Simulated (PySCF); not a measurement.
# GeSiH3OBr3: results and run times by method

GeSiH3OBr3 has 9 atoms, and is taken here as neutral and with spin multiplicity 1. A run at the CCSD(T)/def2-SVP level (175 basis functions) took 3.2 min in PySCF, on 4 threads of an Intel Xeon Platinum 8259CL (Cascade Lake).

Neighbour distances: Ge–Br 2.27 to 2.28 Å, Ge–O 1.74 Å, Si–O 1.65 Å, Si–H 1.48 Å. Single points, computed with PySCF 2.14.0. Settings: def2-TZVPP (307 functions); density fitting. Each one ran with 2 threads of an Intel Xeon 6975P-C (Granite Rapids).

| Method | Energy (hartree) | HOMO–LUMO gap (eV) | Dipole (D) | Wall time | Notes |
| --- | --- | --- | --- | --- | --- |
| PBE-D4 | −10164.53895 | 4.19 | 0.65 | 35 s |  |
| SVWN5 | −10150.76289 | 4.04 | 0.72 | 25 s |  |
| r²SCAN-D4 | −10166.12808 | 4.73 | 0.69 | 51 s |  |
| B3LYP-D4 | −10166.40640 | 5.81 | 0.69 | 28 s |  |
| PBE0-D4 | −10164.89129 | 6.39 | 0.70 | 26 s |  |
| ωB97M-V | −10165.65173 | 10.55 | 0.66 | 1.7 min |  |
| PBE-QIDH | −10163.36520 | – | – | 27 s | 62 frozen orbitals |

On like hardware and at like settings, r²SCAN-D4 took about 1.5 times as long as PBE-D4, ωB97M-V about 2.9 times and PBE-QIDH about 0.77 times. A ratio under one can come from fewer iterations or a quieter host.

Neighbour distances: Ge–Br 2.27 to 2.28 Å, Ge–O 1.74 Å, Si–O 1.65 Å, Si–H 1.48 Å. Single points, computed with PySCF 2.14.0. Settings: density fitting. Hardware for each run: 4 threads of an Intel Xeon Platinum 8259CL (Cascade Lake).

| Method | Basis | Energy (hartree) | Correlation energy (hartree) | Wall time | Notes |
| --- | --- | --- | --- | --- | --- |
| MP2 | def2-TZVPP (307 functions) | −10159.50270 | −1.08025 | 20 s | 57 frozen orbitals |
| CCSD(T) | def2-SVP (175 functions) | −10157.92508 | −0.92493 | 3.2 min | 57 frozen orbitals |

No ratio is drawn from the two times, since the runs differ in settings.

The CCSD(T)/def2-SVP run was launched with `python input.py`.

Each time is the wall time of a single run on a host shared with other jobs, which makes it rough. The results hold for the settings shown, and need not be converged.
